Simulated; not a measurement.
# What MP2 and CCSD(T) cost for C3H8FGaO

C3H8FGaO (SMILES CO[CH](F)[GaH][CH3]) has 14 atoms, and is taken here as neutral and with spin multiplicity 1. A run at the CCSD(T)/def2-SVP level (142 basis functions) took 23 s, on 2 threads of an Intel Xeon 6975P-C (Granite Rapids).

Neighbour distances include: Ga–C 1.96 to 2.00 Å, C–F 1.39 Å, C–O 1.38 to 1.41 Å, Ga–H 1.58 Å. Single points, run with an electronic-structure code. Each one ran with 2 threads of an Intel Xeon 6975P-C (Granite Rapids).

| Method | Basis | Energy (hartree) | Correlation energy (hartree) | Wall time | Notes |
| --- | --- | --- | --- | --- | --- |
| MP2 | def2-TZVPP (315 functions) | −2217.13483 | −1.23757 | 8.7 s | 14 frozen orbitals |
| CCSD(T) | def2-SVP (142 functions) | −2216.38172 | −1.07928 | 23 s | 14 frozen orbitals |

No cost ratio is given, since the runs differ in settings.

The CCSD(T)/def2-SVP run was launched with `dft run input.yaml --threads 2 --pin off --max-ram 5220MiB --events-out events.jsonl --progress --plain --runs-dir runs`.

Times are wall-clock times, each measured once on a shared host, where other jobs can slow it. The program was a development build of December 2026, and later builds may differ in speed. Unless noted, its times include a search for a lower state from other starts. The results hold for the settings shown, and need not be converged.
